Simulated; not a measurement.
# C5H5Cl4Nb at 3 levels of theory: results, times and hardware

C5H5Cl4Nb has 15 atoms, and is taken here as neutral and with spin multiplicity 3, which need not be its ground state. A run at the PBE0-D4/def2-TZVP level (373 basis functions) needed 38 s, on 4 threads of an Intel Xeon 6975P-C (Granite Rapids). Every run below took under a minute.

Neighbour distances: Nb–Cl 2.37 Å, Nb–C 2.43 to 2.44 Å, C–C 1.43 Å, C–H 1.10 Å. Single points, computed with an electronic-structure code. Settings: def2-TZVP (373 functions); unrestricted; no search from other starts; core potential. Each run used 4 threads of an Intel Xeon 6975P-C (Granite Rapids).

| Method | Energy (hartree) | Wall time | Notes |
| --- | --- | --- | --- |
| PBE-D4 | −2090.66974 | 23 s | started from an earlier run |
| r²SCAN-D4 | −2091.43453 | 48 s | started from an earlier run |
| PBE0-D4 | −2090.78243 | 38 s |  |

No ratio to PBE-D4 is drawn for r²SCAN-D4 or PBE0-D4, because of different settings or a start from an earlier run.

The PBE0-D4 run was launched with `dft run in.yaml --threads 4 --pin off --events-out ev --progress --plain --max-ram 6963MiB`.

Each time is the wall time of a single run on a host shared with other jobs, which makes it rough. The times of the program are those of a development build of December 2026. Results belong to these settings; their convergence is not shown here.
